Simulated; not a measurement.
# What PBE and RPA@PBE cost for WCo3

WCo3 has 4 atoms, and is taken here with a charge of +1 and with spin multiplicity 7, which need not be its ground state. A run at the RPA@PBE/def2-TZVP level (175 basis functions) finished in 20 s, on 4 threads of an Arm Neoverse V1, building on an earlier run. Every run below took under five minutes.

Neighbour distances: W–Co 2.15 to 2.69 Å, Co–Co 2.18 Å. Single points, computed with an electronic-structure code. Settings: def2-TZVP (175 functions); unrestricted; no search from other starts; core potential; started from an earlier run. Hardware for each run: 4 threads of an Arm Neoverse V1.

| Method | Energy (hartree) | Correlation energy (hartree) | Wall time | Notes |
| --- | --- | --- | --- | --- |
| LDA | −4207.43397 | – | 6.0 s |  |
| PBE-D4 | −4214.51057 | – | 13 s |  |
| r²SCAN-D4 | −4215.09256 | – | 2.0 min | also forces |
| CAM-B3LYP-D4 | −4215.19538 | – | 79 s |  |
| PBE0-D4 | −4214.32736 | – | 68 s |  |
| MP2 | −4211.96433 | −1.88329 | 69 s | 15 frozen orbitals |
| RPA@PBE | −4212.67764 | −3.44667 | 20 s | 15 frozen orbitals |

No ratio to PBE-D4 is drawn for the higher levels, because of different settings or a start from an earlier run. ⟨S²⟩ of the unrestricted determinant reaches 15.52, against 12.00 for a pure spin state.

The RPA@PBE run was launched with `dft run in.yaml --threads 4 --pin off --events-out ev --progress --plain --max-ram 4787MiB`.

Each time is the wall time of a single run on a host shared with other jobs, which makes it rough. The program was a development build of December 2026, and later builds may differ in speed. The results hold for the settings shown, and need not be converged.
